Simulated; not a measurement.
# InAl3As4 at 4 levels of theory: results, times and hardware

The system is a crystal of composition InAl3As4. A run at the HSE06 level (8 atoms, 4×4×4 k mesh) finished in 2.6 min, on 4 threads of an Intel Xeon Platinum 8259CL (Cascade Lake). Every run below took under five minutes.

Cell: 8 atoms, space group P-43m, edges of 5.780 Å, angles of 90°, 24.14 Å³ per atom. Single points with forces, stress and bands on a path, computed with an electronic-structure code. Settings: a 4×4×4 k mesh; no spin polarisation. Each one ran with 4 threads of an Intel Xeon Platinum 8259CL (Cascade Lake).
- PBE (plane waves to 420 eV with PAW): 7.9 s; gap 1.36 eV, pressure 1.9 GPa, largest force 0.047 eV/Å
- r²SCAN (plane waves to 500 eV with PAW; also fields on a grid): 6.4 s; gap 1.88 eV, pressure 0.0 GPa, largest force 0.000 eV/Å
- HSE06 (plane waves to 420 eV with PAW): 2.6 min; gap 2.18 eV, pressure 0.1 GPa, largest force 0.032 eV/Å
- PBE0 (plane waves to 420 eV with PAW; also fields on a grid): 2.5 min; gap 2.78 eV, pressure 0.0 GPa, largest force 0.042 eV/Å

No ratio to PBE is drawn for r²SCAN, HSE06 or PBE0, since the runs differ in settings. From PBE to HSE06 the gap goes from 1.36 to 2.18 eV.

Starting cell: 8 atoms, space group P-43m, edges of 5.835 Å, angles of 90°, 24.83 Å³ per atom. Relaxation of cell and atoms, run with an electronic-structure code. Settings: plane waves to 500 eV with PAW; a 4×4×4 k mesh; no spin polarisation. r²SCAN took 20 s on 4 threads of an Intel Xeon Platinum 8259CL (Cascade Lake). Result: relaxed volume 24.14 Å³/atom, gap 1.88 eV.

The HSE06 run was launched with `dft run input.yaml --threads 4 --pin off --max-ram 6451MiB --backend cpu --events-out ev --progress --plain --runs-dir out`.

Each time is the wall time of a single run on a host shared with other jobs, which makes it rough. The times of the program are those of a development build of December 2026. Gaps are read on the k mesh, which can miss the band edges. The results hold for the settings shown, and need not be converged.
